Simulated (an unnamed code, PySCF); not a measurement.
# C4H11B: results and run times by method

C4H11B (SMILES CBCCC) has 16 atoms, and is taken here as neutral and with spin multiplicity 1. A run at the CCSD(T)/def2-TZVPP level (309 basis functions) needed 19 min in the unnamed code, on 4 threads of an Arm Neoverse V1.

Neighbour distances: C–C 1.52 Å, B–C 1.56 Å, C–H 1.09 to 1.11 Å, B–H 1.21 Å. Single points, computed with the unnamed code. Each run used 4 threads of an Arm Neoverse V1.

| Method | Basis | Energy (hartree) | Correlation energy (hartree) | HOMO–LUMO gap (eV) | Dipole (D) | Wall time | Notes |
| --- | --- | --- | --- | --- | --- | --- | --- |
| LDA | def2-TZVPP (309 functions) | −182.13494 | – | 5.13 | – | 1.9 s |  |
| revPBE-D4 | def2-TZVPP (309 functions) | −183.93316 | – | 5.40 | – | 2.9 s |  |
| B97M-V | def2-TZVPP (309 functions) | −183.97990 | – | 6.07 | – | 12 s |  |
| r²SCAN-D4 | def2-TZVPP (309 functions) | −183.84075 | – | 6.01 | 0.46 | 7.0 s | also forces |
| HSE06-D4 | def2-TZVPP (309 functions) | −183.71785 | – | 6.91 | – | 5.5 s |  |
| PBE0-D4 | def2-TZVPP (309 functions) | −183.73115 | – | 7.70 | – | 4.5 s |  |
| r²SCANh-D4 | def2-TZVPP (309 functions) | −183.83666 | – | 6.86 | – | 7.0 s |  |
| B2PLYP | def2-TZVPP (309 functions) | −183.77439 | – | – | – | 11 s | 5 frozen orbitals |
| MP2 | def2-QZVPP (615 functions) | −183.49801 | −0.86028 | – | – | 61 s | 5 frozen orbitals |
| RPA@PBE | def2-TZVPP (309 functions) | −183.98935 | −1.40536 | – | – | 11 s | 5 frozen orbitals |
| CCSD(T) | def2-TZVPP (309 functions) | −183.53405 | −0.90520 | – | – | 19 min | 5 frozen orbitals |

With matching settings and hardware, B2PLYP/def2-TZVPP took about 5.5 times as long as LDA/def2-TZVPP, RPA@PBE/def2-TZVPP about 5.8 times and CCSD(T)/def2-TZVPP about 610 times. No ratio to LDA/def2-TZVPP is drawn for r²SCAN-D4/def2-TZVPP or MP2/def2-QZVPP, since the runs differ in settings.

Another geometry was used too. Neighbour distances: C–C 1.52 Å, B–C 1.56 to 1.57 Å, C–H 1.10 to 1.11 Å, B–H 1.22 Å. NMR calculation with field gradients, run with PySCF 2.14.0 (with in-house routines). Settings: cc-pVTZ (304 functions); density fitting; PBE0. Result: mean C shielding 164.8 ppm, mean H shielding 29.50 ppm, HOMO–LUMO gap 7.74 eV.

The CCSD(T)/def2-TZVPP run was launched with `dft run in.yaml --threads 4 --pin off --events-out ev --progress --plain --max-ram 10444MiB`.

Each time is the wall time of a single run on a shared host, where other jobs can slow it. The unnamed code was a development build of December 2026, and later builds may differ in speed. Unless noted, its times include a search for a lower state from other starts. Results belong to these settings; their convergence is not shown here.
